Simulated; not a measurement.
Timings for C4H6FGeN: HF and r²SCAN

C4H6FGeN (SMILES Fc1c[c]([GeH3])c[nH]1) has 13 atoms, and is taken here as neutral and with spin multiplicity 1. A run at the r²SCAN-D4/def2-SVP level (146 basis functions) finished in 3.0 s, on 2 threads of an Arm Neoverse V2. Every run below took under ten seconds.

Neighbour distances include: Ge–C 1.93 Å, C–F 1.34 Å, C–N 1.36 Å, C–C 1.36 to 1.42 Å. Single points, computed with an electronic-structure code. Each run used 2 threads of an Arm Neoverse V2.

Method     Basis                     Energy (hartree)  HOMO–LUMO gap (eV)  Wall time  Notes
r²SCAN-D4  def2-SVP (146 functions)  −2386.94549       5.39                3.0 s      no search from other starts
HF         STO-3G (54 functions)     −2356.63665       –                   0.32 s

No ratio is drawn from the two times, since the runs differ in settings.

The r²SCAN-D4/def2-SVP run was launched with:
    dft run input.yaml --threads 2 --pin off --max-ram 5220MiB --events-out events.jsonl --progress --plain --runs-dir runs

Times are wall-clock times, each measured once on a shared host, where other jobs can slow it. The times of the program are those of a development build of December 2026. Unless noted, its times include a search for a lower state from other starts. Results belong to these settings; their convergence is not shown here.
